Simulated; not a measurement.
# What PBE and r²SCAN cost for CeRhSi3

The system is a crystal of composition CeRhSi3. A run at the r²SCAN level (5 atoms, 9×9×9 k mesh) needed 5.3 min, on 2 threads of an AMD EPYC 7R43 (Zen 3). Every run below took under ten minutes.

Cell: 5 atoms, space group I4mm, edges of 5.750 Å, angles of 136.9°, 136.9° and 62.6°, 17.51 Å³ per atom. Single points with forces and stress, computed with an electronic-structure code. Settings: a 9×9×9 k mesh.

| Method | Basis | Gap (eV) | Pressure (GPa) | Largest force (eV/Å) | Net moment (μB) | Wall time | Hardware | Notes |
| --- | --- | --- | --- | --- | --- | --- | --- | --- |
| PBE | PAW, 420 eV | none | −0.4 | 0.119 | – | 12 s | 2 threads, Arm Neoverse V2 | no spin polarisation |
| PBEsol | PAW, 420 eV | none | −4.5 | 0.167 | – | 15 s | 1 thread, Intel Xeon at 2.3 GHz | no spin polarisation |
| r²SCAN | PAW, 500 eV | none | −0.2 | – | 0.87 | 5.3 min | 2 threads, AMD EPYC 7R43 (Zen 3) | spin-polarised; also DOS |

No ratio to PBE is drawn for r²SCAN, since the runs differ in hardware and settings.

The r²SCAN run was launched with `dft run input.yaml --threads 2 --pin off --max-ram 5632MiB --backend cpu --events-out ev --progress --plain --runs-dir out`.

Times are wall-clock times, each measured once on a host shared with other jobs, which makes it rough. The program was a development build of December 2026, and later builds may differ in speed. With spin, its times can include a search for a lower state. Some runs may not have reached the lowest state. The results hold for the settings shown, and need not be converged.
